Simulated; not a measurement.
How long does CCSD(T) take for C3H6N2O?

C3H6N2O (SMILES N=CCN=CO) has 12 atoms, and is taken here as neutral and with spin multiplicity 1. A run at the CCSD(T)/def2-SVP level (114 basis functions) took 11 s, on 2 threads of an Intel Xeon Platinum 8488C (Sapphire Rapids). Every run below took under a minute.

Neighbour distances include: C–O 1.33 Å, C–N 1.28 to 1.43 Å, C–C 1.51 Å, O–H 1.03 Å. Single points, run with an electronic-structure code. Each one ran with 2 threads of an Intel Xeon Platinum 8488C (Sapphire Rapids).

Method   Basis                       Energy (hartree)  Correlation energy (hartree)  Wall time  Notes
MP2      def2-TZVPP (270 functions)  −302.06910        −1.13466                      6.0 s      6 frozen orbitals
CCSD(T)  def2-SVP (114 functions)    −301.57839        −0.99383                      11 s       6 frozen orbitals

No cost ratio is given, since the runs differ in settings.

Another geometry was used too. Neighbour distances include: C–O 1.33 Å, C–N 1.26 to 1.45 Å, C–C 1.50 Å, O–H 0.99 Å. Single point, run with an electronic-structure code. Settings: def2-SVP (114 functions); no search from other starts. r²SCAN-D4 took 1.7 s on 2 threads of an Intel Xeon Platinum 8488C (Sapphire Rapids). Result: energy −302.22644 hartree, HOMO–LUMO gap 4.00 eV.

The CCSD(T)/def2-SVP run was launched with:
    dft run input.yaml --threads 2 --pin off --max-ram 5220MiB --events-out events.jsonl --progress --plain --runs-dir runs

Each time is the wall time of a single run on a host shared with other jobs, which makes it rough. The program was a development build of December 2026, and later builds may differ in speed. Unless noted, its times include a search for a lower state from other starts. Results belong to these settings; their convergence is not shown here.
